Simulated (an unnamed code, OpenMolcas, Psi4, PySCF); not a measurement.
# What PBE and CCSD(T) cost for CH4ClGa

CH4ClGa (SMILES [CH3][GaH][Cl]) has 7 atoms, and is taken here as neutral and with spin multiplicity 1.

Neighbour distances: Ga–Cl 2.16 Å, Ga–C 1.95 Å, Ga–H 1.56 Å, C–H 1.09 Å. Single points, run with the unnamed code. Settings: def2-SVP (84 functions). Each one ran with 1 thread of an Intel Xeon 6975P-C (Granite Rapids).

| Method | Energy (hartree) | Correlation energy (hartree) | HOMO–LUMO gap (eV) | Wall time | Notes |
| --- | --- | --- | --- | --- | --- |
| PBE | −2424.65117 | – | 4.65 | 2.8 s |  |
| SVWN5 | −2420.29638 | – | 4.50 | 2.0 s |  |
| r²SCAN | −2425.13621 | – | 5.27 | 5.4 s |  |
| HF | −2422.58262 | – | 12.70 | 1.3 s |  |
| BHLYP | −2425.14551 | – | 8.69 | 4.2 s |  |
| HSE06 | −2424.73261 | – | 6.00 | 3.9 s |  |
| ωB97M-V | −2425.04173 | – | 10.69 | 26 s |  |
| PBE-QIDH | −2424.28324 | – | – | 4.8 s | 15 frozen orbitals |
| MP2 | −2423.07446 | −0.49184 | – | 1.6 s | 15 frozen orbitals |
| RPA@PBE | −2423.32479 | −0.78093 | – | 5.4 s | 15 frozen orbitals |
| CCSD(T) | −2423.11345 | −0.53083 | – | 8.1 s | 15 frozen orbitals |

With matching settings and hardware, PBE-QIDH took about 1.7 times as long as PBE, MP2 about 0.58 times and RPA@PBE about 1.9 times. A ratio under one can come from fewer iterations or a quieter host. No ratio to PBE is drawn for CCSD(T), since the runs differ in settings. MP2 gives 93 % of the correlation energy of CCSD(T).

The geometry is the same as above. Single points, computed with PySCF 2.14.0.

| Method | Basis | Energy (hartree) | Correlation energy (hartree) | HOMO–LUMO gap (eV) | Hardware | Notes |
| --- | --- | --- | --- | --- | --- | --- |
| G₀W₀@TPSSh | ANO-RCC-VTZP (163 functions) | – | – | 10.56 | 1 thread, Arm Neoverse V1 | sfX2C |
| CCSD(T) | def2-mTZVPP (102 functions) | −2423.57504 | −0.55035 | – | 1 thread, Intel Xeon at 2.5 GHz (Skylake/Cascade Lake) | 15 frozen orbitals |

The GW gap is that between quasiparticle levels.

The geometry is the same as above. Single points, run with Psi4 1.11. Settings: def2-SVP (84 functions).

| Method | Energy (hartree) | Correlation energy (hartree) | HOMO–LUMO gap (eV) | Dipole (D) | Hardware | Notes |
| --- | --- | --- | --- | --- | --- | --- |
| PBE | −2424.65117 | – | 4.65 | 2.31 | 1 thread, Intel Xeon Platinum 8259CL (Cascade Lake) |  |
| r²SCAN | −2425.13606 | – | 5.27 | 2.47 | 1 thread, Intel Xeon Platinum 8259CL (Cascade Lake) |  |
| HF | −2422.58262 | – | 12.70 | 2.63 | 1 thread, Intel Xeon Platinum 8259CL (Cascade Lake) |  |
| HSE06 | −2424.76205 | – | 5.96 | 2.45 | 1 thread, Intel Xeon Platinum 8259CL (Cascade Lake) |  |
| B2PLYP | −2424.62793 | – | – | – | 1 thread, Intel Xeon Platinum 8259CL (Cascade Lake) | 15 frozen orbitals; density fitting for correlation |
| MP2 | −2423.07446 | −0.49184 | – | – | 1 thread, Intel Xeon Platinum 8259CL (Cascade Lake) | 15 frozen orbitals |
| MP3 | −2423.08655 | −0.50394 | – | – | 1 thread, Intel Xeon 6975P-C (Granite Rapids) | 15 frozen orbitals |
| CCSD | −2423.09906 | −0.51644 | – | – | 1 thread, Intel Xeon Platinum 8259CL (Cascade Lake) | 15 frozen orbitals |

MP2 gives 95 % of the correlation energy of CCSD.

The geometry is the same as above. Single points, computed with OpenMolcas 26.06. Settings: def2-SVP (84 functions). Hardware for each run: 1 thread of an Arm Neoverse N1.

| Method | Energy (hartree) | Correlation energy (hartree) | HOMO–LUMO gap (eV) | Dipole (D) | Notes |
| --- | --- | --- | --- | --- | --- |
| PBE | −2424.65117 | – | 4.65 | 2.31 | also forces |
| r²SCAN | −2425.13611 | – | 5.27 | 2.47 | also forces |
| HF | −2422.58262 | – | 12.70 | 2.63 | also forces |
| PBE0 | −2424.74359 | – | 6.77 | 2.46 | also forces |
| B2PLYP | −2424.62793 | – | – | – | 15 frozen orbitals |
| MP2 | −2423.07446 | −0.49184 | – | – | 15 frozen orbitals |
| CCSD(T) | −2423.11345 | −0.53083 | – | – | 15 frozen orbitals |

MP2 gives 93 % of the correlation energy of CCSD(T).

The CCSD(T)/def2-mTZVPP run was launched with `OMP_NUM_THREADS=1 python job.py`.

Each time is the wall time of a single run on a host shared with other jobs, which makes it rough. The unnamed code was a development build of December 2026, and later builds may differ in speed. Unless noted, its times include a search for a lower state from other starts. The results hold for the settings shown, and need not be converged.
